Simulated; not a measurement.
# Ba32O31: results and run times by method

The system is a supercell of composition Ba32O31 with a charge of +1 per cell. A run at the HSE06 level (63 atoms, 1×1×1 shifted k mesh) took 74 s, on one NVIDIA GB300 GPU and 8 threads of an Arm Neoverse V2. Every run below took under five minutes.

Cell: 63 atoms, edges of 10.981 Å, angles of 90°, 21.02 Å³ per atom. Single point with forces, populations and analysis of states, run with an electronic-structure code. Settings: plane waves to 420 eV with PAW; a 1×1×1 shifted k mesh; spin-polarised; symmetry off. HSE06 took 74 s on one NVIDIA GB300 GPU and 8 threads of an Arm Neoverse V2. Result: gap 1.50 eV, largest force 0.029 eV/Å, net moment 1.00 μB.

Starting cell: 63 atoms, edges of 10.981 Å, angles of 90°, 21.02 Å³ per atom. Its atoms' positions may differ from those above. Relaxation of the atoms, computed with an electronic-structure code. Further output: populations. Settings: plane waves to 420 eV with PAW; a 1×1×1 shifted k mesh; spin-polarised; symmetry off. PBEsol took 9.3 s on one NVIDIA GB300 GPU and 8 threads of an Arm Neoverse V2. Result: gap 0.52 eV, net moment 1.00 μB.

The HSE06 run was launched with `dft run in.yaml --threads 8 --pin off --max-ram 118750MiB --runs-dir r --events-out ev --progress --plain --backend cuda --devices 0,`.

Each time is the wall time of a single run on a shared host, where other jobs can slow it. Other jobs may have used the GPU too. The program was a development build of December 2026, and later builds may differ in speed. With spin, its times can include a search for a lower state. Gaps lie between the cell's highest filled and lowest empty level on the k mesh. The results hold for the settings shown, and need not be converged.
